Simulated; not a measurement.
The cost of calculations on GeSiH6SO

GeSiH6SO (SMILES O[SiH](S)[GeH3]) has 10 atoms, and is taken here as neutral and with spin multiplicity 1. A run at the CCSD(T)/def2-TZVPP level (247 basis functions) finished in 2.2 min, on 4 threads of an Arm Neoverse V2. Every run below took under five minutes.

Neighbour distances include: Ge–Si 2.38 Å, Si–S 2.12 Å, Si–O 1.65 Å, Ge–H 1.54 Å. Single points, run with an electronic-structure code. Each run used 4 threads of an Arm Neoverse V2.

Method     Basis                       Energy (hartree)  Correlation energy (hartree)  HOMO–LUMO gap (eV)  Dipole (D)  Wall time  Notes
PBE-D4     def2-TZVPP (247 functions)  −2842.93618       –                             5.31                1.72        2.2 s      also forces
r²SCAN-D4  def2-TZVPP (247 functions)  −2843.55700       –                             5.92                1.81        4.3 s      also forces
PBE0-D4    def2-TZVPP (247 functions)  −2843.05540       –                             7.29                –           2.8 s
ωB97M-V    def2-TZVPP (247 functions)  −2843.45804       –                             11.06               1.84        11 s       also forces
ωB97X-V    def2-TZVPP (247 functions)  −2843.33211       –                             11.55               –           7.5 s
B2PLYP     def2-TZVPP (247 functions)  −2842.98368       –                             –                   –           4.6 s      20 frozen orbitals
MP2        def2-QZVPP (466 functions)  −2841.50625       −1.11644                      –                   –           18 s       20 frozen orbitals
CCSD(T)    def2-TZVPP (247 functions)  −2841.20740       −0.88403                      –                   –           2.2 min    20 frozen orbitals

With matching settings and hardware, r²SCAN-D4/def2-TZVPP took about 2.0 times as long as PBE-D4/def2-TZVPP, and ωB97M-V/def2-TZVPP about 4.9 times. No ratio to PBE-D4/def2-TZVPP is drawn for the other higher levels, since the runs differ in settings.

The CCSD(T)/def2-TZVPP run was launched with:
    dft run in.yaml --threads 4 --pin off --events-out ev --progress --plain --max-ram 10444MiB

Each time is the wall time of a single run on a host shared with other jobs, which makes it rough. The times of the program are those of a development build of December 2026. Unless noted, its times include a search for a lower state from other starts. Results belong to these settings; their convergence is not shown here.
